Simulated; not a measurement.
# What PBE and CCSD(T) cost for CaF2

CaF2 has 3 atoms, and is taken here as neutral and with spin multiplicity 5, which need not be its ground state. A run at the CCSD(T)/def2-TZVPP level (98 basis functions) needed 5.0 s, on 4 threads of an Arm Neoverse V2, building on an earlier run. Every run below took under a minute.

No bond of normal length joins Ca, F and F, which come within 3.01 Å. Single points, run with an electronic-structure code. Settings: unrestricted; started from an earlier run. Each run used 4 threads of an Arm Neoverse V2.

| Method | Basis | Energy (hartree) | Correlation energy (hartree) | Wall time | Notes |
| --- | --- | --- | --- | --- | --- |
| PBE-D4 | def2-TZVP (98 functions) | −876.61360 | – | 6.0 s | no search from other starts |
| r²SCAN-D4 | def2-TZVP (98 functions) | −876.91299 | – | 6.5 s | no search from other starts |
| HF | def2-TZVP (98 functions) | −875.53048 | – | 0.80 s | no search from other starts |
| HSE06-D4 | def2-TZVP (98 functions) | −876.65599 | – | 2.8 s | no search from other starts |
| LC-ωPBE | def2-TZVP (98 functions) | −876.76924 | – | 2.6 s | no search from other starts |
| PBE0-D4 | def2-TZVP (98 functions) | −876.67280 | – | 20 s |  |
| PBE-QIDH | def2-TZVP (98 functions) | −876.55184 | – | 2.4 s | 7 frozen orbitals; no search from other starts |
| MP2 | def2-TZVP (98 functions) | −876.10306 | −0.57257 | 0.85 s | 7 frozen orbitals; no search from other starts |
| RPA@PBE | def2-TZVP (98 functions) | −876.46392 | −0.98076 | 8.0 s | 7 frozen orbitals; no search from other starts |
| CCSD(T) | def2-TZVPP (98 functions) | −876.15536 | −0.62487 | 5.0 s | 7 frozen orbitals; no search from other starts |

No ratio to PBE-D4/def2-TZVP is drawn for the higher levels, because of different settings or a start from an earlier run.

The CCSD(T)/def2-TZVPP run was launched with `dft run in.yaml --threads 4 --pin off --events-out ev --progress --plain --max-ram 3916MiB`.

Times are wall-clock times, each measured once on a host shared with other jobs, which makes it rough. The program was a development build of December 2026, and later builds may differ in speed. Unless noted, its times include a search for a lower state from other starts. The results hold for the settings shown, and need not be converged.
